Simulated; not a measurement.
What PBE and PBE0 cost for In2SbCl3

In2SbCl3 has 6 atoms, and is taken here with a charge of −1 and with spin multiplicity 2. A run at the PBE0-D4/def2-TZVPD level (306 basis functions) finished in 28 s, on 4 threads of an Intel Xeon Platinum 8559C (Emerald Rapids). Every run below took under a minute.

Neighbour distances: In–Sb 2.72 Å, In–In 3.39 Å, In–Cl 2.36 to 2.62 Å. Single points, computed with an electronic-structure code. Settings: def2-TZVPD (306 functions); unrestricted; no search from other starts; core potential. Each run used 4 threads of an Intel Xeon Platinum 8559C (Emerald Rapids).

Method   Energy (hartree)  Wall time  Notes
PBE-D4   −2000.92802       6.0 s      started from an earlier run
B97M-V   −2001.11135       19 s       started from an earlier run
PBE0-D4  −2001.03588       28 s

No ratio to PBE-D4 is drawn for B97M-V or PBE0-D4, because of different settings or a start from an earlier run. The highest filled level lies above zero in at least one run, where the extra charge is then held only by the finite basis.

The PBE0-D4 run was launched with:
    dft run in.yaml --threads 4 --pin off --events-out ev --progress --plain --max-ram 4787MiB

Each time is the wall time of a single run on a shared host, where other jobs can slow it. The program was a development build of December 2026, and later builds may differ in speed. Results belong to these settings; their convergence is not shown here.
